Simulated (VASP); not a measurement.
V2N2S: results and run times by method

The system is a crystal of composition V2N2S. A run at the r²SCAN level (5 atoms, 3×3×2 k mesh) finished in 62 s in VASP, with 1 MPI rank on an AMD EPYC 7R13 (Zen 3).

Cell: 5 atoms, space group P-3m1, edges of 3.334, 3.334 and 5.918 Å, angles of 90°, 90° and 120°, 11.40 Å³ per atom. Single points with forces and stress, run with VASP 6.6.1. Settings: no spin polarisation.

Method  Basis                     k mesh         Gap (eV)  Pressure (GPa)  Largest force (eV/Å)  Wall time  Hardware                                          Notes
LDA     PAW (N, S, V_sv), 600 eV  6×6×4          none      −12.9           0.416                 38 s       1 MPI rank, AMD EPYC 7R13 (Zen 3)
PBE     PAW (N, S, V_sv), 600 eV  3×3×2 shifted  none      −0.9            0.567                 19 s       1 MPI rank, Intel Xeon Platinum 8375C (Ice Lake)  also fields on a grid
r²SCAN  PAW (N, S, V_sv), 660 eV  3×3×2          none      −3.7            0.606                 62 s       1 MPI rank, AMD EPYC 7R13 (Zen 3)

No ratio to PBE is drawn for r²SCAN, since the runs differ in hardware and settings. The time of r²SCAN includes a first step with PBE, which took 13 s. A busy host probably lengthened the run of r²SCAN.

Each step of the r²SCAN run was launched with:
    mpirun -np 1 vasp_std > vasp.out

Each time is the wall time of a single run on a shared host, where other jobs can slow it. The 3×3×2 mesh is coarse, and a denser one would cost more. Results belong to these settings; their convergence is not shown here.
